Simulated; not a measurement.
# C3H10B2 at 2 levels of theory: results, times and hardware

C3H10B2 (SMILES BC(C)BC) has 15 atoms, and is taken here as neutral and with spin multiplicity 1. A run at the r²SCAN-D4/def2-SVP level (120 basis functions) needed 1.1 s, on 2 threads of an Intel Xeon Platinum 8488C (Sapphire Rapids). Every run below took under ten seconds.

Neighbour distances: C–C 1.53 Å, B–C 1.57 to 1.58 Å, C–H 1.09 to 1.10 Å, B–H 1.17 Å. Single points, computed with an electronic-structure code. Each run used 2 threads of an Intel Xeon Platinum 8488C (Sapphire Rapids).
- r²SCAN-D4 (def2-SVP, 120 functions; no search from other starts): 1.1 s; energy −169.76309 hartree
- HF (STO-3G, 35 functions): 0.16 s; energy −166.78329 hartree

No ratio is drawn from the two times, since the runs differ in settings.

The r²SCAN-D4/def2-SVP run was launched with `dft run input.yaml --threads 2 --pin off --max-ram 4350MiB --events-out events.jsonl --progress --plain --runs-dir runs`.

Each time is the wall time of a single run on a host shared with other jobs, which makes it rough. The program was a development build of December 2026, and later builds may differ in speed. Unless noted, its times include a search for a lower state from other starts. The results hold for the settings shown, and need not be converged.
